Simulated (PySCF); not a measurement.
# Timings for LuH4O4: BLYP, CAM-B3LYP and more

LuH4O4 has 9 atoms, and is taken here with a charge of −1 and with spin multiplicity 1. A run at the CAM-B3LYP level (109 basis functions) needed 8.4 s in PySCF, on 2 threads of an Arm Neoverse V1, building on an earlier run. Every run below took under ten seconds.

Neighbour distances: Lu–O 2.10 to 2.11 Å, O–H 0.97 Å. Single points with forces, computed with PySCF 2.14.0. Settings: Lu lcecp-1-SVP with ECP60, O def2-SVP, H def2-SVP (109 functions); density fitting; 14 f electrons in the core, outside the multiplicity; started from an earlier run. Hardware for each run: 2 threads of an Arm Neoverse V1.

| Method | Energy (hartree) | HOMO–LUMO gap (eV) | Wall time |
| --- | --- | --- | --- |
| BLYP | −343.26372 | 4.22 | 7.1 s |
| BP86 | −343.40464 | 4.53 | 6.4 s |
| HF | −341.36104 | 13.14 | 3.4 s |
| CAM-B3LYP | −343.22227 | 8.79 | 8.4 s |

No ratio to BLYP is drawn for CAM-B3LYP, because of a start from an earlier run.

The CAM-B3LYP run was launched with `OMP_NUM_THREADS=2 python run.py`.

Each time is the wall time of a single run on a host shared with other jobs, which makes it rough. Results belong to these settings; their convergence is not shown here.
